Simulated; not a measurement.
# The cost of calculations on C2H9NSi

C2H9NSi has 13 atoms, and is taken here with a charge of +1 and with spin multiplicity 2. A run at the PBE0-D4/def2-TZVP level (184 basis functions) needed 2.8 s, on 4 threads of an Arm Neoverse V2, building on an earlier run.

Neighbour distances include: Si–N 1.75 Å, C–N 1.46 Å, C–C 1.53 Å, Si–H 1.50 to 1.52 Å. Single points, run with an electronic-structure code. Settings: def2-TZVP (184 functions); unrestricted; no search from other starts; started from an earlier run. Each run used 4 threads of an Arm Neoverse V2.

| Method | Energy (hartree) | Wall time |
| --- | --- | --- |
| PBE-D4 | −425.28877 | 2.2 s |
| r²SCAN-D4 | −425.51073 | 4.5 s |
| PBE0-D4 | −425.33382 | 2.8 s |

No ratio to PBE-D4 is drawn for r²SCAN-D4 or PBE0-D4, because of a start from an earlier run.

The PBE0-D4 run was launched with `dft run in.yaml --threads 4 --pin off --events-out ev --progress --plain --max-ram 3916MiB`.

Each time is the wall time of a single run on a shared host, where other jobs can slow it. The program was a development build of December 2026, and later builds may differ in speed. Results belong to these settings; their convergence is not shown here.
